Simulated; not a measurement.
# CH5BOZn at 8 levels of theory: results, times and hardware

CH5BOZn has 9 atoms, and is taken here as neutral and with spin multiplicity 1. A run at the CCSD(T)/def2-TZVPP level (227 basis functions) needed 91 s, on 4 threads of an Intel Xeon Platinum 8259CL (Cascade Lake). Every run below took under five minutes.

Neighbour distances include: Zn–O 1.99 Å, C–O 1.25 Å, B–C 1.56 Å, Zn–H 1.54 to 1.79 Å. Single points, run with an electronic-structure code. Each run used 4 threads of an Intel Xeon Platinum 8259CL (Cascade Lake).

| Method | Basis | Energy (hartree) | Correlation energy (hartree) | HOMO–LUMO gap (eV) | Dipole (D) | Wall time | Notes |
| --- | --- | --- | --- | --- | --- | --- | --- |
| PBE-D4 | def2-TZVPP (227 functions) | −1920.17082 | – | 3.80 | 0.97 | 4.1 s | also forces |
| r²SCAN-D4 | def2-TZVPP (227 functions) | −1920.52172 | – | 4.32 | 0.97 | 6.0 s | also forces |
| B3LYP-D4 | def2-TZVPP (227 functions) | −1920.68461 | – | 5.93 | 1.02 | 8.0 s | also forces |
| PBE0-D4 | def2-TZVPP (227 functions) | −1920.19878 | – | 6.39 | – | 4.8 s |  |
| ωB97X-V | def2-TZVPP (227 functions) | −1920.40068 | – | 11.13 | – | 11 s |  |
| B2PLYP | def2-TZVPP (227 functions) | −1920.21626 | – | – | – | 7.5 s | 12 frozen orbitals |
| MP2 | def2-QZVPP (421 functions) | −1919.29980 | −1.09783 | – | – | 27 s | 12 frozen orbitals |
| CCSD(T) | def2-TZVPP (227 functions) | −1919.20153 | −1.04817 | – | – | 91 s | 12 frozen orbitals |

At the same numerical settings on the same kind of machine, r²SCAN-D4/def2-TZVPP took about 1.5 times as long as PBE-D4/def2-TZVPP, and B3LYP-D4/def2-TZVPP about 2.0 times. No ratio to PBE-D4/def2-TZVPP is drawn for the other higher levels, since the runs differ in settings.

The CCSD(T)/def2-TZVPP run was launched with `dft run in.yaml --threads 4 --pin off --events-out ev --progress --plain --max-ram 10444MiB`.

Each time is the wall time of a single run on a host shared with other jobs, which makes it rough. The times of the program are those of a development build of December 2026. Unless noted, its times include a search for a lower state from other starts. Results belong to these settings; their convergence is not shown here.
